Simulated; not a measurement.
# What HF and r²SCAN cost for C5H7ClSi

C5H7ClSi (SMILES CC1=CC(Cl)=C[SiH2]1) has 14 atoms, and is taken here as neutral and with spin multiplicity 1. A run at the r²SCAN-D4/def2-SVP level (141 basis functions) needed 3.6 s, on 2 threads of an Intel Xeon Platinum 8259CL (Cascade Lake). Every run below took under ten seconds.

Neighbour distances include: C–Cl 1.73 Å, Si–C 1.88 to 1.90 Å, C–C 1.34 to 1.49 Å, Si–H 1.46 Å. Single points, computed with an electronic-structure code. Hardware for each run: 2 threads of an Intel Xeon Platinum 8259CL (Cascade Lake).

| Method | Basis | Energy (hartree) | HOMO–LUMO gap (eV) | Wall time | Notes |
| --- | --- | --- | --- | --- | --- |
| r²SCAN-D4 | def2-SVP (141 functions) | −943.85368 | 3.42 | 3.6 s | no search from other starts |
| HF | STO-3G (50 functions) | −931.25229 | – | 0.50 s |  |

No ratio is drawn from the two times, since the runs differ in settings.

The r²SCAN-D4/def2-SVP run was launched with `dft run input.yaml --threads 2 --pin off --max-ram 5220MiB --events-out events.jsonl --progress --plain --runs-dir runs`.

Times are wall-clock times, each measured once on a host shared with other jobs, which makes it rough. The program was a development build of December 2026, and later builds may differ in speed. Unless noted, its times include a search for a lower state from other starts. Results belong to these settings; their convergence is not shown here.
